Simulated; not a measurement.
The cost of calculations on CH4AlBF2Mg

CH4AlBF2Mg has 10 atoms, and is taken here as neutral and with spin multiplicity 1. A run at the r²SCAN-D4/def2-SVP level (112 basis functions) needed 2.6 s, on 2 threads of an Arm Neoverse V1. Every run below took under ten seconds.

Neighbour distances include: Mg–Al 2.92 Å, Al–F 1.67 to 1.79 Å, Mg–F 2.27 Å, Al–B 2.02 Å. No bond of normal length joins CH2AlBF2Mg, H and H, which come within 0.82 Å. Single points, computed with an electronic-structure code. Each run used 2 threads of an Arm Neoverse V1.

Method     Basis                     Energy (hartree)  Wall time  Notes
r²SCAN-D4  def2-SVP (112 functions)  −707.07214        2.6 s      no search from other starts
HF         STO-3G (42 functions)     −696.20480        0.20 s

No ratio is drawn from the two times, since the runs differ in settings.

The r²SCAN-D4/def2-SVP run was launched with:
    dft run input.yaml --threads 2 --pin off --max-ram 4350MiB --events-out events.jsonl --progress --plain --runs-dir runs

Each time is the wall time of a single run on a host shared with other jobs, which makes it rough. The times of the program are those of a development build of December 2026. Unless noted, its times include a search for a lower state from other starts. The results hold for the settings shown, and need not be converged.
